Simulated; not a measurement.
# What PBE and CCSD(T) cost for CClS2

CClS2 (SMILES S=C=S.[Cl-]) has 4 atoms, and is taken here with a charge of −1 and with spin multiplicity 1. A run at the CCSD(T)/def2-TZVPPD level (190 basis functions) finished in 27 s, on 2 threads of an Arm Neoverse V2. Every run below took under a minute.

Neighbour distances: C–S 1.65 Å. No bond of normal length joins Cl and CS2, which come within 2.80 Å. Single points, run with an electronic-structure code. Settings: def2-TZVPPD (190 functions). Hardware for each run: 2 threads of an Arm Neoverse V2.

| Method | Energy (hartree) | Correlation energy (hartree) | HOMO–LUMO gap (eV) | Wall time | Notes |
| --- | --- | --- | --- | --- | --- |
| PBE-D4 | −1294.23688 | – | – | 1.9 s |  |
| r²SCAN-D4 | −1294.69122 | – | – | 4.6 s |  |
| B3LYP-D4 | −1294.85100 | – | – | 2.8 s |  |
| PBE0-D4 | −1294.31278 | – | 3.45 | 2.8 s |  |
| ωB97M-V | −1294.70499 | – | – | 8.5 s |  |
| CCSD(T) | −1293.26733 | −0.79440 | – | 27 s | 16 frozen orbitals |

At the same numerical settings on the same kind of machine, r²SCAN-D4 took about 2.5 times as long as PBE-D4, ωB97M-V about 4.6 times and CCSD(T) about 14 times.

The CCSD(T) run was launched with `dft run in.yaml --threads 2 --pin off --events-out ev --progress --plain --max-ram 5222MiB`.

Each time is the wall time of a single run on a host shared with other jobs, which makes it rough. The times of the program are those of a development build of December 2026. Unless noted, its times include a search for a lower state from other starts. Results belong to these settings; their convergence is not shown here.
